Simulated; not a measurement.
# Timings for C2H9AlNP: HF and CCSD

C2H9AlNP has 14 atoms, and is taken here with a charge of +1 and with spin multiplicity 2. A run at the CCSD/6-31++G** level (152 basis functions) needed 53 s, on 4 threads of an Intel Xeon Platinum 8488C (Sapphire Rapids). Every run below took under a minute.

Neighbour distances include: P–N 1.73 Å, Al–C 1.98 Å, C–N 1.45 to 1.46 Å, P–H 1.43 to 1.45 Å. Single point, computed with an electronic-structure code. Settings: 6-31++G** (152 functions); restricted open-shell. CCSD (13 frozen orbitals) took 53 s on 4 threads of an Intel Xeon Platinum 8488C (Sapphire Rapids). Result: energy −718.42935 hartree, correlation energy −0.69696 hartree.

Another geometry was used too. Neighbour distances include: P–N 1.71 Å, Al–C 1.98 Å, C–N 1.39 to 1.40 Å, P–H 1.43 to 1.60 Å. No bond of normal length joins C2H8AlNP and H, which come within 1.37 Å. The geometry need not be a minimum. Single point, run with an electronic-structure code. Settings: cc-pVTZ-DK (284 functions); unrestricted; scalar-relativistic. HF took 10 s on 4 threads of an Intel Xeon Platinum 8488C (Sapphire Rapids). Result: energy −719.00857 hartree.

The CCSD/6-31++G** run was launched with `dft run in.yaml --threads 4 --pin off --events-out ev --progress --plain --max-ram 10444MiB`.

Each time is the wall time of a single run on a host shared with other jobs, which makes it rough. The program was a development build of December 2026, and later builds may differ in speed. Unless noted, its times include a search for a lower state from other starts. Results belong to these settings; their convergence is not shown here.
